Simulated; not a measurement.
# Timings for MnGa31As32: PBEsol and HSE06

The system is a supercell of composition MnGa31As32 with a charge of +2 per cell. A run at the HSE06 level (64 atoms, 1×1×1 shifted k mesh) needed 63 s, on one NVIDIA GB200 GPU and 8 threads of an Arm Neoverse V2.

Cell: 64 atoms, edges of 11.320 Å, angles of 90°, 22.67 Å³ per atom. Single point with forces, populations and analysis of states, run with an electronic-structure code. Settings: plane waves to 420 eV with PAW; a 1×1×1 shifted k mesh; no spin polarisation; symmetry off. HSE06 took 63 s on one NVIDIA GB200 GPU and 8 threads of an Arm Neoverse V2. Result: largest force 0.908 eV/Å.

At one k point in this cell, the results of HSE06 may be off. The forces show that the atoms are well away from equilibrium.

Starting cell: 64 atoms, edges of 11.320 Å, angles of 90°, 22.67 Å³ per atom. Its atoms' positions may differ from those above. Relaxation of the atoms, run with an electronic-structure code. Further output: populations. Settings: plane waves to 420 eV with PAW; a 1×1×1 shifted k mesh; no spin polarisation; symmetry off. PBEsol took 6.0 s on one NVIDIA GB200 GPU and 8 threads of an Arm Neoverse V2. Result: no gap.

The HSE06 run was launched with `dft run in.yaml --threads 8 --pin off --max-ram 118750MiB --runs-dir r --events-out ev --progress --plain --backend cuda --devices 0, --max-vram 170GiB`.

Times are wall-clock times, each measured once on a shared host, where other jobs can slow it. Other jobs may have used the GPU too. The program was a development build of December 2026, and later builds may differ in speed. The 1×1×1 mesh is coarse, and a denser one would cost more. The results hold for the settings shown, and need not be converged.
